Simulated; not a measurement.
# The cost of calculations on BNH3O2F

BNH3O2F (SMILES O[B-]1(F)[NH2+]O1) has 8 atoms, and is taken here as neutral and with spin multiplicity 1. A run at the r²SCAN-D4/def2-SVP level (85 basis functions) needed 3.9 s, on 1 thread of an AMD EPYC (Zen 3).

Neighbour distances include: N–O 1.43 Å, B–F 1.36 Å, B–O 1.36 to 1.40 Å, B–N 1.70 Å. Single points, computed with an electronic-structure code. Each one ran with 1 thread of an AMD EPYC (Zen 3).

| Method | Basis | Energy (hartree) | Wall time | Notes |
| --- | --- | --- | --- | --- |
| r²SCAN-D4 | def2-SVP (85 functions) | −331.37224 | 3.9 s | no search from other starts |
| HF | STO-3G (28 functions) | −325.67484 | 0.52 s |  |

No ratio is drawn from the two times, since the runs differ in settings.

The r²SCAN-D4/def2-SVP run was launched with `dft run input.yaml --threads 1 --pin off --max-ram 2610MiB --events-out events.jsonl --progress --plain --runs-dir runs`.

Each time is the wall time of a single run on a shared host, where other jobs can slow it. The times of the program are those of a development build of December 2026. Unless noted, its times include a search for a lower state from other starts. Results belong to these settings; their convergence is not shown here.
